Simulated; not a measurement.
# The cost of calculations on C6H5ClOS

C6H5ClOS (SMILES O=C1CC(=S)C=C1CCl) has 14 atoms, and is taken here as neutral and with spin multiplicity 1. A run at the r²SCAN-D4/def2-SVP level (159 basis functions) finished in 3.3 s, on 4 threads of an Arm Neoverse V1.

Neighbour distances include: C–Cl 1.78 Å, C–S 1.63 Å, C–O 1.20 Å, C–C 1.35 to 1.52 Å. Single points, computed with an electronic-structure code. Each one ran with 4 threads of an Arm Neoverse V1.

| Method | Basis | Energy (hartree) | Wall time | Notes |
| --- | --- | --- | --- | --- |
| r²SCAN-D4 | def2-SVP (159 functions) | −1164.52200 | 3.3 s | no search from other starts |
| HF | STO-3G (58 functions) | −1148.87560 | 0.44 s |  |

No cost ratio is given, since the runs differ in settings.

The r²SCAN-D4/def2-SVP run was launched with `dft run input.yaml --threads 4 --pin off --max-ram 7830MiB --events-out events.jsonl --progress --plain --runs-dir runs`.

Times are wall-clock times, each measured once on a shared host, where other jobs can slow it. The program was a development build of December 2026, and later builds may differ in speed. Unless noted, its times include a search for a lower state from other starts. Results belong to these settings; their convergence is not shown here.
